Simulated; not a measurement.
How long does r²SCAN take for MgMnSb2O6?

The system is a periodic cell of composition MgMnSb2O6. A run at the r²SCAN+U level (10 atoms, 6×6×6 k mesh) finished in 13 min, on 2 threads of an AMD EPYC (Zen 3).

Cell: 10 atoms, space group P1, edges of 5.430, 5.572 and 5.598 Å, angles of 114.4°, 111.1° and 93.2°, 13.96 Å³ per atom. Single points with forces, stress, Bader charges, populations and fields on a grid, computed with an electronic-structure code. Settings: plane waves to 500 eV with PAW; a 6×6×6 k mesh; spin-polarised. Each one ran with 2 threads of an AMD EPYC (Zen 3).

Method    Gap (eV)  Pressure (GPa)  Largest force (eV/Å)  Net moment (μB)  Wall time  Notes
PBE+U     1.99      0.2             0.101                 5.00             9.5 min    U = 3.9 eV on Mn
r²SCAN+U  2.36      −4.7            0.557                 5.00             13 min     U = 3.9 eV on Mn

No cost ratio is given, since the runs differ in settings. From PBE+U to r²SCAN+U the gap goes from 1.99 to 2.36 eV.

The r²SCAN+U run was launched with:
    dft run input.yaml --threads 2 --pin off --max-ram 4096MiB --backend cpu --events-out ev --progress --plain --runs-dir out

Times are wall-clock times, each measured once on a shared host, where other jobs can slow it. The program was a development build of December 2026, and later builds may differ in speed. With spin, its times can include a search for a lower state. Gaps are read on the k mesh, which can miss the band edges. Results belong to these settings; their convergence is not shown here.
